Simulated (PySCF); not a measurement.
# Timings for C4H6F6Si: ωB97X-D and PBE0

C4H6F6Si (SMILES C[Si](C)(C(F)(F)F)C(F)(F)F) has 17 atoms, and is taken here as neutral and with spin multiplicity 1. An NMR calculation at the PBE0/pcSseg-1 level (224 basis functions) needed 26 s in PySCF, on 2 threads of an Intel Xeon 6975P-C (Granite Rapids).

Neighbour distances: Si–C 1.86 to 1.93 Å, C–F 1.34 to 1.35 Å, C–H 1.10 Å. NMR calculations, computed with PySCF 2.14.0 (with in-house routines). Settings: pcSseg-1 (224 functions); density fitting. Hardware for each run: 2 threads of an Intel Xeon 6975P-C (Granite Rapids).

| Method | Mean C shielding (ppm) | Mean H shielding (ppm) | HOMO–LUMO gap (eV) | Wall time | Notes |
| --- | --- | --- | --- | --- | --- |
| PBE0 | 122.0 | 30.83 | 10.12 | 26 s | also field gradients and fields on a grid |
| ωB97X-D | 122.4 | 30.94 | 13.90 | 27 s |  |

No cost ratio is given, since the runs differ in settings.

Each time is the wall time of a single run on a shared host, where other jobs can slow it. The results hold for the settings shown, and need not be converged.
